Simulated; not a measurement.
C5H5Cl2N: results and run times by method

C5H5Cl2N (SMILES CC(Cl)=C(C#N)CCl) has 13 atoms, and is taken here as neutral and with spin multiplicity 1. A run at the CCSD(T)/def2-SVP level (145 basis functions) took 36 s, on 4 threads of an Arm Neoverse V1. Every run below took under a minute.

Neighbour distances: C–Cl 1.74 to 1.82 Å, C–N 1.18 Å, C–C 1.37 to 1.51 Å, C–H 1.10 to 1.11 Å. Single points, computed with an electronic-structure code. Each one ran with 4 threads of an Arm Neoverse V1.

Method   Basis                       Energy (hartree)  Correlation energy (hartree)  HOMO–LUMO gap (eV)  Dipole (D)  Wall time  Notes
PBE0     def2-SVPD (214 functions)   −1167.61501       –                             5.62                4.82        7.2 s      also forces
MP2      def2-TZVPP (340 functions)  −1167.15699       −1.38034                      –                   –           12 s       16 frozen orbitals
CCSD(T)  def2-SVP (145 functions)    −1166.38019       −1.19755                      –                   –           36 s       16 frozen orbitals

No ratio to PBE0/def2-SVPD is drawn for MP2/def2-TZVPP or CCSD(T)/def2-SVP, since the runs differ in settings.

Another geometry was used too. Neighbour distances: C–Cl 1.73 to 1.80 Å, C–N 1.15 Å, C–C 1.35 to 1.50 Å, C–H 1.09 Å. Single point, computed with an electronic-structure code. Settings: def2-SVP (145 functions); no search from other starts. r²SCAN-D4 took 2.0 s on 4 threads of an Arm Neoverse V1. Result: energy −1167.98213 hartree.

The CCSD(T)/def2-SVP run was launched with:
    dft run input.yaml --threads 4 --pin off --max-ram 7830MiB --events-out events.jsonl --progress --plain --runs-dir runs

Times are wall-clock times, each measured once on a host shared with other jobs, which makes it rough. The program was a development build of December 2026, and later builds may differ in speed. Unless noted, its times include a search for a lower state from other starts. The results hold for the settings shown, and need not be converged.
